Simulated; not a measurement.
# Timings for Zn24NH3O24: PBE, HSE06 and more

The system is a slab of composition Zn24NH3O24. A run at the HSE06-D3(BJ) level (52 atoms, 1×1×1 k mesh) finished in 50 s, on 8 threads of an Intel Xeon 6975P-C (Granite Rapids). Every run below took under five minutes.

Cell: 52 atoms, edges of 9.750, 10.414 and 19.253 Å, angles of 90°. Single points, run with an electronic-structure code. Settings: a 1×1×1 k mesh; no spin polarisation. Each run used 8 threads of an Intel Xeon 6975P-C (Granite Rapids).
- PBE-D3(BJ) (plane waves to 420 eV with PAW; also forces): 3.5 s; gap 0.89 eV, largest force 1.602 eV/Å
- r²SCAN+rVV10 (plane waves to 500 eV with PAW; also forces): 90 s; gap 1.18 eV, largest force 1.939 eV/Å
- HSE06-D3(BJ) (plane waves to 420 eV with PAW): 50 s; gap 2.34 eV

No ratio to PBE-D3(BJ) is drawn for r²SCAN+rVV10 or HSE06-D3(BJ), since the runs differ in settings. The gap is 1.45 eV wider with HSE06-D3(BJ) than with PBE-D3(BJ). The forces show that the atoms are well away from equilibrium.

The HSE06-D3(BJ) run was launched with `dft run input.yaml --threads 8 --pin off --max-ram 15360MiB --backend cpu --events-out ev --progress --plain --runs-dir out`.

Times are wall-clock times, each measured once on a host shared with other jobs, which makes it rough. The program was a development build of December 2026, and later builds may differ in speed. Gaps lie between the cell's highest filled and lowest empty level on the k mesh. Results belong to these settings; their convergence is not shown here.
